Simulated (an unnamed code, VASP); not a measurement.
# Zn4Se2S2: results and run times by method

The system is an interface cell of composition Zn4Se2S2. A run at the HSE06 level (8 atoms, 4×4×1 k mesh) needed 6.1 s in the unnamed code, on one NVIDIA GB300 GPU and 8 threads of an Arm Neoverse V2.

Cell: 8 atoms, edges of 3.983, 3.983 and 10.639 Å, angles of 90°. Single point with forces, populations and analysis of states, computed with the unnamed code. Settings: plane waves to 420 eV with PAW; a 4×4×1 k mesh; no spin polarisation. HSE06 took 6.1 s on one NVIDIA GB300 GPU and 8 threads of an Arm Neoverse V2. Result: gap 2.76 eV, largest force 0.017 eV/Å.

The cell is the same as above. Single point with forces and stress, computed with VASP 6.6.1. Settings: plane waves to 400 eV with PAW (S, Se, Zn); a 6×6×2 k mesh; no spin polarisation; PBEsol. Result: gap 1.46 eV, largest force 0.008 eV/Å.

The HSE06 run was launched with `dft run in.yaml --threads 8 --pin off --max-ram 76000MiB --runs-dir r --events-out ev --progress --plain --backend cuda --devices 0,`.

Times are wall-clock times, each measured once on a shared host, where other jobs can slow it. Other jobs may have used the GPU too. The unnamed code was a development build of December 2026, and later builds may differ in speed. Gaps lie between the cell's highest filled and lowest empty level on the k mesh. The results hold for the settings shown, and need not be converged.
